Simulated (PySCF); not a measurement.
What ωB97X and PBE0 cost for C2H3F2O

C2H3F2O (SMILES OC[C-](F)F) has 8 atoms, and is taken here with a charge of −1 and with spin multiplicity 1. An NMR calculation at the PBE0/pcSseg-1 level (100 basis functions) took 4.3 s in PySCF, on 1 thread of an Arm Neoverse V2. Every run below took under ten seconds.

Neighbour distances include: C–F 1.43 Å, C–O 1.42 Å, C–C 1.51 Å, O–H 0.98 Å. NMR calculation, computed with PySCF 2.14.0 (with in-house routines). Settings: pcSseg-1 (100 functions); density fitting. PBE0 took 4.3 s on 1 thread of an Arm Neoverse V2. Result: mean C shielding 53.1 ppm, mean H shielding 29.01 ppm, HOMO–LUMO gap 6.28 eV.

The geometry is the same as above. Single point, computed with PySCF 2.14.0 (with in-house routines). Settings: ma-def2-TZVP (193 functions); density fitting. ωB97X-D3(BJ) took 7.5 s on 1 thread of an Arm Neoverse V2. Result: energy −353.10775 hartree, HOMO–LUMO gap 6.98 eV.

Times are wall-clock times, each measured once on a host shared with other jobs, which makes it rough. Results belong to these settings; their convergence is not shown here.
